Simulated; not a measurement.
CH4BrSiZn at 2 levels of theory: results, times and hardware

CH4BrSiZn (SMILES [CH3][Zn][SiH+]Br) has 8 atoms, and is taken here with a charge of +1 and with spin multiplicity 1. A run at the r²SCAN-D4/def2-SVP level (115 basis functions) took 2.6 s, on 2 threads of an Arm Neoverse V2.

Neighbour distances include: Si–Br 2.21 Å, Zn–Si 2.66 Å, Zn–C 2.01 Å, Si–H 1.47 Å. Single points, computed with an electronic-structure code. Each run used 2 threads of an Arm Neoverse V2.

Method     Basis                     Energy (hartree)  HOMO–LUMO gap (eV)  Wall time  Notes
r²SCAN-D4  def2-SVP (115 functions)  −4682.52743       2.21                2.6 s      no search from other starts
HF         STO-3G (54 functions)     −4627.08446       –                   2.4 s

No cost ratio is given, since the runs differ in settings.

The r²SCAN-D4/def2-SVP run was launched with:
    dft run input.yaml --threads 2 --pin off --max-ram 4350MiB --events-out events.jsonl --progress --plain --runs-dir runs

Times are wall-clock times, each measured once on a shared host, where other jobs can slow it. The times of the program are those of a development build of December 2026. Unless noted, its times include a search for a lower state from other starts. Results belong to these settings; their convergence is not shown here.
